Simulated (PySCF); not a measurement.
# What PBE and PBE0 cost for C8H7Cl

C8H7Cl (SMILES ClC12C=CC3C(C=C1)C32) has 16 atoms, and is taken here as neutral and with spin multiplicity 1. An NMR calculation at the PBE0/6-31++G** level (208 basis functions) took 17 s in PySCF, on 1 thread of an AMD EPYC 9R45 (Zen 5). Every run below took under a minute.

Neighbour distances: C–Cl 1.81 Å, C–C 1.35 to 1.61 Å, C–H 1.09 Å. NMR calculations, run with PySCF 2.14.0 (with in-house routines). Settings: density fitting. Hardware for each run: 1 thread of an AMD EPYC 9R45 (Zen 5).

| Method | Basis | Mean C shielding (ppm) | Mean H shielding (ppm) | HOMO–LUMO gap (eV) | Wall time | Notes |
| --- | --- | --- | --- | --- | --- | --- |
| PBE | pcSseg-1 (195 functions) | 79.9 | 26.42 | 4.64 | 13 s | continuum solvent, acetone |
| PBE0 | 6-31++G** (208 functions) | 103.5 | 26.75 | 6.54 | 17 s |  |

No cost ratio is given, since the runs differ in settings.

Each time is the wall time of a single run on a shared host, where other jobs can slow it. Results belong to these settings; their convergence is not shown here.
